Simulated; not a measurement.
# Th3P4 at 2 levels of theory: results, times and hardware

The system is a crystal of composition Th3P4. A relaxation of the atoms at the r²SCAN level (14 atoms, 5×5×5 k mesh) finished in 4.2 min, on 1 thread of an Arm Neoverse V1. Every run below took under five minutes.

Starting cell: 14 atoms, space group I-43d, edges of 7.463 Å, angles of 109.5°, 22.85 Å³ per atom. Relaxations of the atoms, run with an electronic-structure code. Further output: populations and field gradients. Settings: a 5×5×5 k mesh; no spin polarisation. Hardware for each run: 1 thread of an Arm Neoverse V1.

| Method | Basis | Gap (eV) | Wall time |
| --- | --- | --- | --- |
| PBE | PAW, 420 eV | 0.25 | 1.9 min |
| r²SCAN | PAW, 500 eV | 0.49 | 4.2 min |

No cost ratio is given, since the runs differ in settings.

The r²SCAN run was launched with `dft run input.yaml --threads 1 --pin off --max-ram 3072MiB --backend cpu --events-out ev --progress --plain --runs-dir out`.

Times are wall-clock times, each measured once on a shared host, where other jobs can slow it. The times of the program are those of a development build of December 2026. Gaps are read on the k mesh, which can miss the band edges. Results belong to these settings; their convergence is not shown here.
